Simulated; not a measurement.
Timings for P3NH5F: r²SCAN, CCSD(T) and more

P3NH5F (SMILES NP(F)PP) has 10 atoms, and is taken here as neutral and with spin multiplicity 1. A run at the CCSD(T)/def2-SVP level (107 basis functions) needed 4.5 s, on 2 threads of an Intel Xeon 6975P-C (Granite Rapids). Every run below took under ten seconds.

Neighbour distances include: P–P 2.24 Å, P–F 1.65 Å, P–N 1.68 Å, P–H 1.43 Å. Single points, run with an electronic-structure code. Hardware for each run: 2 threads of an Intel Xeon 6975P-C (Granite Rapids).

Method   Basis                       Energy (hartree)  Correlation energy (hartree)  HOMO–LUMO gap (eV)  Dipole (D)  Wall time  Notes
PBE0     def2-TZVPD (251 functions)  −1181.26928       –                             5.87                1.99        5.7 s      also forces
MP2      def2-TZVPP (258 functions)  −1180.08404       −0.92369                      –                   –           4.2 s      17 frozen orbitals
CCSD(T)  def2-SVP (107 functions)    −1179.38563       −0.79070                      –                   –           4.5 s      17 frozen orbitals

No ratio to PBE0/def2-TZVPD is drawn for MP2/def2-TZVPP or CCSD(T)/def2-SVP, since the runs differ in settings.

Another geometry was used too. Neighbour distances include: P–P 2.17 to 2.20 Å, P–F 1.65 Å, P–N 1.67 Å, P–H 1.39 to 1.40 Å. Single point, run with an electronic-structure code. Settings: def2-SVP (107 functions); no search from other starts. r²SCAN-D4 took 1.1 s on 2 threads of an Intel Xeon 6975P-C (Granite Rapids). Result: energy −1181.09757 hartree, HOMO–LUMO gap 4.80 eV.

The CCSD(T)/def2-SVP run was launched with:
    dft run input.yaml --threads 2 --pin off --max-ram 4350MiB --events-out events.jsonl --progress --plain --runs-dir runs

Times are wall-clock times, each measured once on a shared host, where other jobs can slow it. The times of the program are those of a development build of December 2026. Unless noted, its times include a search for a lower state from other starts. Results belong to these settings; their convergence is not shown here.
